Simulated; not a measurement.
# What LDA and CCSD(T) cost for SnBrClF

SnBrClF (SMILES [F][Sn]([Cl])[Br]) has 4 atoms, and is taken here as neutral and with spin multiplicity 2. A run at the CCSD(T)/def2-TZVPP level (171 basis functions) needed 5.3 min, on 4 threads of an Arm Neoverse V1. Every run below took under ten minutes.

Neighbour distances: Sn–Br 2.48 Å, Sn–Cl 2.33 Å, Sn–F 1.92 Å. Single points, computed with an electronic-structure code. Settings: unrestricted; core potential. Hardware for each run: 4 threads of an Arm Neoverse V1.

| Method | Basis | Energy (hartree) | Correlation energy (hartree) | Dipole (D) | Wall time | Notes |
| --- | --- | --- | --- | --- | --- | --- |
| LDA | def2-TZVPP (171 functions) | −3342.66218 | – | – | 1.8 s |  |
| BLYP-D4 | def2-TZVPP (171 functions) | −3348.65194 | – | – | 3.4 s |  |
| B97M-V | def2-TZVPP (171 functions) | −3348.05233 | – | – | 11 s |  |
| r²SCAN-D4 | def2-TZVPP (171 functions) | −3348.67107 | – | 2.27 | 7.5 s | also forces |
| HSE06-D4 | def2-TZVPP (171 functions) | −3348.12796 | – | – | 4.4 s |  |
| PBE0-D4 | def2-TZVPP (171 functions) | −3348.13626 | – | – | 4.1 s |  |
| r²SCANh-D4 | def2-TZVPP (171 functions) | −3348.65012 | – | – | 8.0 s |  |
| PBE-QIDH | def2-TZVPP (171 functions) | −3347.52692 | – | – | 6.0 s | 19 frozen orbitals |
| MP2 | def2-QZVPP (298 functions) | −3346.53191 | −1.57799 | – | 15 s | 19 frozen orbitals |
| RPA@PBE | def2-TZVPP (171 functions) | −3346.30100 | −1.49124 | – | 7.0 s | 19 frozen orbitals |
| CCSD(T) | def2-TZVPP (171 functions) | −3345.93244 | −1.04889 | – | 5.3 min | 19 frozen orbitals |

No ratio to LDA/def2-TZVPP is drawn for the higher levels, because of different settings or searches for a lower state.

The CCSD(T)/def2-TZVPP run was launched with `dft run in.yaml --threads 4 --pin off --events-out ev --progress --plain --max-ram 10444MiB`.

Each time is the wall time of a single run on a host shared with other jobs, which makes it rough. The times of the program are those of a development build of December 2026. Unless noted, its times include a search for a lower state from other starts. The results hold for the settings shown, and need not be converged.
